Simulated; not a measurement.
# Timings for C4H9NS: r²SCAN, CCSD(T) and more

C4H9NS (SMILES CC=C(S)NC) has 15 atoms, and is taken here as neutral and with spin multiplicity 1. A run at the CCSD(T)/def2-SVP level (133 basis functions) took 38 s, on 2 threads of an Arm Neoverse V1. Every run below took under a minute.

Neighbour distances include: C–S 1.80 Å, C–N 1.39 to 1.44 Å, C–C 1.35 to 1.50 Å, S–H 1.35 Å. Single points, computed with an electronic-structure code. Each run used 2 threads of an Arm Neoverse V1.

| Method | Basis | Energy (hartree) | Correlation energy (hartree) | Wall time | Notes |
| --- | --- | --- | --- | --- | --- |
| MP2 | def2-TZVPP (323 functions) | −609.81960 | −1.06996 | 19 s | 10 frozen orbitals |
| CCSD(T) | def2-SVP (133 functions) | −609.33862 | −0.96066 | 38 s | 10 frozen orbitals |

No cost ratio is given, since the runs differ in settings.

Another geometry was used too. Neighbour distances include: C–S 1.79 Å, C–N 1.38 to 1.44 Å, C–C 1.33 to 1.50 Å, S–H 1.33 Å. Single point, run with an electronic-structure code. Settings: def2-SVP (133 functions); no search from other starts. r²SCAN-D4 took 3.6 s on 2 threads of an Arm Neoverse V1. Result: energy −610.32408 hartree, HOMO–LUMO gap 4.76 eV.

The CCSD(T)/def2-SVP run was launched with `dft run input.yaml --threads 2 --pin off --max-ram 5220MiB --events-out events.jsonl --progress --plain --runs-dir runs`.

Times are wall-clock times, each measured once on a shared host, where other jobs can slow it. The program was a development build of December 2026, and later builds may differ in speed. Unless noted, its times include a search for a lower state from other starts. Results belong to these settings; their convergence is not shown here.
